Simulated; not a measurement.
How long does HSE06 take for MgY32O48?

The system is a supercell of composition MgY32O48. A run at the HSE06 level (81 atoms, 1×1×1 shifted k mesh) finished in 44 s, on one NVIDIA H100 GPU and 4 threads of an AMD EPYC 7R13 (Zen 3).

Cell: 81 atoms, edges of 10.544 Å, angles of 90°, 14.47 Å³ per atom. Single points with forces, populations and analysis of states, run with an electronic-structure code. Settings: a 1×1×1 shifted k mesh; no spin polarisation; symmetry off. Each run used one NVIDIA H100 GPU and 4 threads of an AMD EPYC 7R13 (Zen 3).

Method  Basis        Gap (eV)  Largest force (eV/Å)  Wall time  Notes
r²SCAN  PAW, 500 eV  1.85      0.194                 7.7 s
HSE06   PAW, 420 eV  2.41      0.183                 44 s       also fields on a grid

No ratio is drawn from the two times, since the runs differ in settings.

The HSE06 run was launched with:
    dft run in.yaml --threads 4 --pin off --max-ram 38950MiB --runs-dir r --events-out ev --progress --plain --backend cuda --devices 0, --max-vram 37GiB

Each time is the wall time of a single run on a shared host, where other jobs can slow it. Other jobs may have used the GPU too. The times of the program are those of a development build of December 2026. Gaps lie between the cell's highest filled and lowest empty level on the k mesh. Results belong to these settings; their convergence is not shown here.
